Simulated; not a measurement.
Timings for BGeH4F: LDA, CCSD(T) and more

BGeH4F (SMILES [BH2][GeH2][F]) has 7 atoms, and is taken here as neutral and with spin multiplicity 1. A run at the CCSD(T)/def2-TZVPP level (166 basis functions) finished in 40 s, on 2 threads of an Arm Neoverse V1.

Neighbour distances: Ge–F 1.75 Å, B–Ge 2.05 Å, Ge–H 1.54 Å, B–H 1.19 Å. Single points, run with an electronic-structure code. Each one ran with 2 threads of an Arm Neoverse V1.

Method      Basis                       Energy (hartree)  Correlation energy (hartree)  HOMO–LUMO gap (eV)  Dipole (D)  Wall time  Notes
LDA         def2-TZVPP (166 functions)  −2200.01725       –                             3.29                –           1.0 s
BLYP-D4     def2-TZVPP (166 functions)  −2204.17918       –                             3.52                –           1.6 s
B97M-V      def2-TZVPP (166 functions)  −2203.73202       –                             4.12                –           7.5 s
r²SCAN-D4   def2-TZVPP (166 functions)  −2204.07283       –                             4.12                2.32        4.1 s      also forces
HSE06-D4    def2-TZVPP (166 functions)  −2203.74035       –                             4.99                –           2.5 s
PBE0-D4     def2-TZVPP (166 functions)  −2203.74656       –                             5.78                –           2.0 s
r²SCANh-D4  def2-TZVPP (166 functions)  −2204.05935       –                             4.95                –           4.1 s
B2PLYP      def2-TZVPP (166 functions)  −2203.69325       –                             –                   –           3.7 s      11 frozen orbitals
MP2         def2-QZVPP (323 functions)  −2202.82437       −0.90272                      –                   –           14 s       11 frozen orbitals
RPA@PBE     def2-TZVPP (166 functions)  −2202.81386       −0.99377                      –                   –           3.3 s      11 frozen orbitals
CCSD(T)     def2-TZVPP (166 functions)  −2202.52603       −0.65285                      –                   –           40 s       11 frozen orbitals

With matching settings and hardware, B2PLYP/def2-TZVPP took about 3.7 times as long as LDA/def2-TZVPP, RPA@PBE/def2-TZVPP about 3.3 times and CCSD(T)/def2-TZVPP about 40 times. No ratio to LDA/def2-TZVPP is drawn for r²SCAN-D4/def2-TZVPP or MP2/def2-QZVPP, since the runs differ in settings.

The CCSD(T)/def2-TZVPP run was launched with:
    dft run in.yaml --threads 2 --pin off --events-out ev --progress --plain --max-ram 4352MiB

Each time is the wall time of a single run on a shared host, where other jobs can slow it. The times of the program are those of a development build of December 2026. Unless noted, its times include a search for a lower state from other starts. Results belong to these settings; their convergence is not shown here.
